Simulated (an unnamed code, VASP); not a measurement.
# MoSi40H23O8F5 at 5 levels of theory: results, times and hardware

The system is a slab of composition MoSi40H23O8F5. A run at the HSE06-D3(BJ) level (77 atoms, 1×1×1 k mesh) finished in 43 min in VASP, on one NVIDIA H100 GPU and 4 MPI ranks on an AMD EPYC 7R13 (Zen 3).

Cell: 77 atoms, edges of 10.862, 10.862 and 24.070 Å, angles of 90°. Single points with forces and stress, run with VASP 6.6.1. Settings: plane waves to 520 eV with PAW (F, H, Mo_sv, O, Si); a 1×1×1 k mesh; no spin polarisation.

| Method | Gap (eV) | Largest force (eV/Å) | Wall time | Hardware | Notes |
| --- | --- | --- | --- | --- | --- |
| PBE-D3(BJ) | – | 0.292 | 21 min | 1 MPI rank, AMD EPYC (Zen 5) | also fields on a grid |
| revPBE-D3(BJ) | – | 0.384 | 34 min | 1 MPI rank, Intel Xeon | also fields on a grid |
| HSE06-D3(BJ) | 0.66 | 1.138 | 43 min | 1 × NVIDIA H100 + 4 MPI ranks, AMD EPYC 7R13 (Zen 3) | PRECFOCK = Fast |

No ratio to PBE-D3(BJ) is drawn for HSE06-D3(BJ), since the runs differ in hardware and settings. The time of HSE06-D3(BJ) includes a first step with PBE, which took 8.1 min. A busy host probably lengthened the run of HSE06-D3(BJ).

Cell: 77 atoms, edges of 10.862, 10.862 and 24.070 Å, angles of 90°. Its atoms' positions may differ from those above. Single points with forces, computed with the unnamed code. Settings: a 1×1×1 k mesh; no spin polarisation. Hardware for each run: one NVIDIA H100 GPU and 4 threads of an AMD EPYC 7R13 (Zen 3).

| Method | Basis | Gap (eV) | Largest force (eV/Å) |
| --- | --- | --- | --- |
| PBE | PAW, 420 eV | 0.15 | 0.290 |
| r²SCAN | PAW, 500 eV | 0.20 | 0.514 |

Each step of the HSE06-D3(BJ) run was launched with `mpirun -np 4 vasp_gam > vasp.out`.

Times are wall-clock times, each measured once on a host shared with other jobs, which makes it rough. Other jobs may have used the GPU too. The unnamed code was a development build of December 2026. Gaps lie between the cell's highest filled and lowest empty level on the k mesh. The results hold for the settings shown, and need not be converged.
